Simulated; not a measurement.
# What r²SCAN and HSE06 cost for B63N64

The system is a supercell of composition B63N64 with a charge of −2 per cell. A run at the HSE06 level (127 atoms, 1×1×1 shifted k mesh) finished in 64 s, on one NVIDIA H100 GPU and 4 threads of an AMD EPYC 7R13 (Zen 3).

Cell: 127 atoms, edges of 10.251 Å, angles of 60°, 6.00 Å³ per atom. Single points with forces, run with an electronic-structure code. Settings: a 1×1×1 shifted k mesh; spin-polarised; total moment held. Hardware for each run: one NVIDIA H100 GPU and 4 threads of an AMD EPYC 7R13 (Zen 3).

| Method | Basis | Gap (eV) | Largest force (eV/Å) | Net moment (μB) | Wall time |
| --- | --- | --- | --- | --- | --- |
| r²SCAN | PAW (an earlier set), 500 eV | 0.01 | 0.192 | 1.00 | 5.5 s |
| HSE06 | PAW (an earlier set), 420 eV | 0.48 | 0.981 | 1.00 | 64 s |

No cost ratio is given, since the runs differ in settings. At one k point in this cell, the results of HSE06 may be off.

Each time is the wall time of a single run on a host shared with other jobs, which makes it rough. Other jobs may have used the GPU too. The times of the program are those of a development build of December 2026. With spin, its times can include a search for a lower state. Gaps lie between the cell's highest filled and lowest empty level on the k mesh. The 1×1×1 mesh is coarse, and a denser one would cost more. The results hold for the settings shown, and need not be converged.
